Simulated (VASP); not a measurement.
# Timings for RbReO3: LDA, r²SCAN and more

The system is a crystal of composition RbReO3. A run at the r²SCAN level (5 atoms, 5×5×5 k mesh) finished in 1.8 min in VASP, with 1 MPI rank on an Intel Xeon Platinum 8259CL (Cascade Lake). Every run below took under five minutes.

Cell: 5 atoms, space group Pm-3m, edges of 3.984 Å, angles of 90°, 12.65 Å³ per atom. Single points, computed with VASP 6.6.1. Settings: no spin polarisation.

| Method | Basis | k mesh | Gap (eV) | Pressure (GPa) | Wall time | Hardware |
| --- | --- | --- | --- | --- | --- | --- |
| LDA | PAW (O, Rb_sv, Re), 600 eV | 5×5×5 | none | −12.6 | 22 s | 1 MPI rank, AMD EPYC 7R43 (Zen 3) |
| PBEsol | PAW (O, Rb_sv, Re), 600 eV | 4×4×4 | none | −7.1 | 17 s | 1 MPI rank, Intel Xeon (Emerald Rapids) |
| r²SCAN | PAW (O, Rb_sv, Re_sv_GW), 660 eV | 5×5×5 | none | −7.7 | 1.8 min | 1 MPI rank, Intel Xeon Platinum 8259CL (Cascade Lake) |

No ratio to LDA is drawn for r²SCAN, since the runs differ in hardware and settings. The time of r²SCAN includes a first step with PBE, which took 37 s.

Each step of the r²SCAN run was launched with `mpirun -np 1 vasp_std > vasp.out`.

Times are wall-clock times, each measured once on a shared host, where other jobs can slow it. The results hold for the settings shown, and need not be converged.
